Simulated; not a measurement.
# The cost of calculations on C6H7BO

C6H7BO (SMILES BC1=C(C=O)CC=C1) has 15 atoms, and is taken here as neutral and with spin multiplicity 1. A run at the r²SCAN-D4/def2-SVP level (147 basis functions) needed 3.9 s, on 2 threads of an Arm Neoverse V1. Every run below took under ten seconds.

Neighbour distances include: C–O 1.21 Å, C–C 1.34 to 1.49 Å, B–C 1.54 Å, C–H 1.08 to 1.10 Å. Single points, run with an electronic-structure code. Each one ran with 2 threads of an Arm Neoverse V1.

| Method | Basis | Energy (hartree) | HOMO–LUMO gap (eV) | Wall time | Notes |
| --- | --- | --- | --- | --- | --- |
| r²SCAN-D4 | def2-SVP (147 functions) | −332.42308 | 2.30 | 3.9 s | no search from other starts |
| HF | STO-3G (47 functions) | −326.63304 | – | 0.38 s |  |

No cost ratio is given, since the runs differ in settings.

The r²SCAN-D4/def2-SVP run was launched with `dft run input.yaml --threads 2 --pin off --max-ram 5220MiB --events-out events.jsonl --progress --plain --runs-dir runs`.

Each time is the wall time of a single run on a shared host, where other jobs can slow it. The times of the program are those of a development build of December 2026. Unless noted, its times include a search for a lower state from other starts. Results belong to these settings; their convergence is not shown here.
